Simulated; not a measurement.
# What PBE0 and CCSD(T) cost for GaBH2OF

GaBH2OF has 6 atoms, and is taken here with a charge of +1 and with spin multiplicity 1. A run at the CCSD(T)/def2-TZVP level (153 basis functions) finished in 56 s, on 1 thread of an Intel Xeon Platinum 8259CL (Cascade Lake).

Neighbour distances include: Ga–F 2.20 Å, Ga–O 1.78 Å, Ga–B 2.45 Å, B–F 1.40 Å. Single points, run with an electronic-structure code. Hardware for each run: 1 thread of an Intel Xeon Platinum 8259CL (Cascade Lake).

| Method | Basis | Energy (hartree) | Correlation energy (hartree) | HOMO–LUMO gap (eV) | Wall time | Notes |
| --- | --- | --- | --- | --- | --- | --- |
| PBE0 | def2-TZVPD (189 functions) | −2125.41308 | – | 8.43 | 10 s | also forces |
| CCSD(T) | def2-TZVP (153 functions) | −2124.14576 | −0.80522 | – | 56 s | 12 frozen orbitals |

No cost ratio is given, since the runs differ in settings.

The CCSD(T)/def2-TZVP run was launched with `dft run input.yaml --threads 1 --pin off --max-ram 2610MiB --events-out events.jsonl --progress --plain --runs-dir runs`.

Each time is the wall time of a single run on a host shared with other jobs, which makes it rough. The program was a development build of December 2026, and later builds may differ in speed. Unless noted, its times include a search for a lower state from other starts. Results belong to these settings; their convergence is not shown here.
